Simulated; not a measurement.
# SnSe2: results and run times by method

The system is a periodic cell of composition SnSe2. A run at the r²SCAN level (3 atoms, 8×8×4 k mesh) took 13 s, on 1 thread of an AMD EPYC 9R45 (Zen 5), building on an earlier run.

Cell: 3 atoms, edges of 3.870, 3.871 and 7.662 Å, angles of 78.1°, 75.9° and 60°, 31.98 Å³ per atom. Single points, computed with an electronic-structure code. Settings: an 8×8×4 k mesh; no spin polarisation. Each one ran with 1 thread of an AMD EPYC 9R45 (Zen 5).

| Method | Basis | Gap (eV) | Pressure (GPa) | Wall time | Notes |
| --- | --- | --- | --- | --- | --- |
| PBE | PAW, 420 eV | 0.66 | 0.0 | 41 s | also forces, stress, bands on a path, DOS, Bader charges and populations |
| r²SCAN | PAW, 500 eV | 0.92 | – | 13 s | started from an earlier run; also analysis of states |

No ratio is drawn from the two times, since the runs differ in settings.

The r²SCAN run was launched with `dft run input.yaml --threads 1 --pin off --max-ram 2560MiB --backend cpu --events-out ev --progress --plain --runs-dir out`.

Times are wall-clock times, each measured once on a shared host, where other jobs can slow it. The times of the program are those of a development build of December 2026. Gaps are read on the k mesh, which can miss the band edges. Results belong to these settings; their convergence is not shown here.
